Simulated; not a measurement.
# What PBE and RPA@PBE cost for GaH6O6

GaH6O6 has 13 atoms, and is taken here with a charge of −3 and with spin multiplicity 1. A run at the RPA@PBE/def2-TZVPD level (348 basis functions) took 14 s, on 4 threads of an Intel Xeon 6975P-C (Granite Rapids), building on an earlier run.

Neighbour distances: Ga–O 2.10 to 2.11 Å, O–H 0.98 Å. Single points, run with an electronic-structure code. Settings: no search from other starts. Hardware for each run: 4 threads of an Intel Xeon 6975P-C (Granite Rapids).

| Method | Basis | Energy (hartree) | Correlation energy (hartree) | HOMO–LUMO gap (eV) | Wall time | Notes |
| --- | --- | --- | --- | --- | --- | --- |
| PBE-D4 | def2-TZVPD (348 functions) | −2379.10080 | – | 1.73 | 3.7 s | started from an earlier run |
| revPBE-D4 | def2-TZVPD (348 functions) | −2379.59190 | – | 1.68 | 3.8 s | started from an earlier run |
| r²SCAN-D4 | def2-TZVPD (348 functions) | −2379.61466 | – | 2.23 | 6.0 s | started from an earlier run |
| HF | 6-31G (93 functions) | −2375.09723 | – | 13.39 | 0.60 s |  |
| B3LYP-D4 | 6-31G (93 functions) | −2379.14182 | – | 6.12 | 1.4 s |  |
| PBE0-D3(BJ)-ATM | def2-TZVPP (318 functions) | −2379.05446 | – | – | 3.7 s | density fitting |
| ωB97X-V | def2-TZVPD (348 functions) | −2379.49710 | – | 7.01 | 15 s | started from an earlier run |
| PBE-QIDH | def2-TZVPD (348 functions) | −2378.69666 | – | – | 13 s | 15 frozen orbitals; started from an earlier run |
| MP2 | def2-TZVPD (348 functions) | −2377.64175 | −1.83149 | – | 12 s | 15 frozen orbitals; started from an earlier run |
| RPA@PBE | def2-TZVPD (348 functions) | −2378.40949 | −2.73999 | – | 14 s | 15 frozen orbitals; started from an earlier run |

No ratio to PBE-D4/def2-TZVPD is drawn for the higher levels, because of different settings or a start from an earlier run. The highest filled level lies above zero in at least one run, where the extra charge is then held only by the finite basis.

The RPA@PBE/def2-TZVPD run was launched with `dft run in.yaml --threads 4 --pin off --events-out ev --progress --plain --max-ram 4787MiB`.

Each time is the wall time of a single run on a shared host, where other jobs can slow it. The times of the program are those of a development build of December 2026. The results hold for the settings shown, and need not be converged.
